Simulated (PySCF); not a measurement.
# Timings for C3H6AlBrO: PBE, B3LYP and more

C3H6AlBrO (SMILES COC=[CH][AlH][Br]) has 12 atoms, and is taken here as neutral and with spin multiplicity 1. An NMR calculation at the B3LYP/pcSseg-1 level (163 basis functions) took 19 s in PySCF, on 1 thread of an Arm Neoverse V1. Every run below took under a minute.

Neighbour distances include: Al–Br 2.27 Å, Al–C 1.91 Å, C–O 1.33 to 1.41 Å, C–C 1.35 Å. NMR calculations, computed with PySCF 2.14.0 (with in-house routines). Settings: pcSseg-1 (163 functions); density fitting. Hardware for each run: 1 thread of an Arm Neoverse V1.
- BLYP: 24 s; mean C shielding 62.7 ppm, mean H shielding 26.70 ppm, HOMO–LUMO gap 3.74 eV
- PBE: 24 s; mean C shielding 68.1 ppm, mean H shielding 26.48 ppm, HOMO–LUMO gap 3.75 eV
- B3LYP: 19 s; mean C shielding 66.0 ppm, mean H shielding 26.79 ppm, HOMO–LUMO gap 5.22 eV
- BHandHLYP: 21 s; mean C shielding 70.8 ppm, mean H shielding 26.94 ppm, HOMO–LUMO gap 7.43 eV
- PBE0: 19 s; mean C shielding 72.0 ppm, mean H shielding 26.64 ppm, HOMO–LUMO gap 5.62 eV

On like hardware and at like settings, B3LYP took about 0.78 times as long as PBE. A ratio under one can come from fewer iterations or a quieter host. No ratio to PBE is drawn for BHandHLYP or PBE0, because of possibly different loads on the hosts.

Each time is the wall time of a single run on a shared host, where other jobs can slow it. The results hold for the settings shown, and need not be converged.
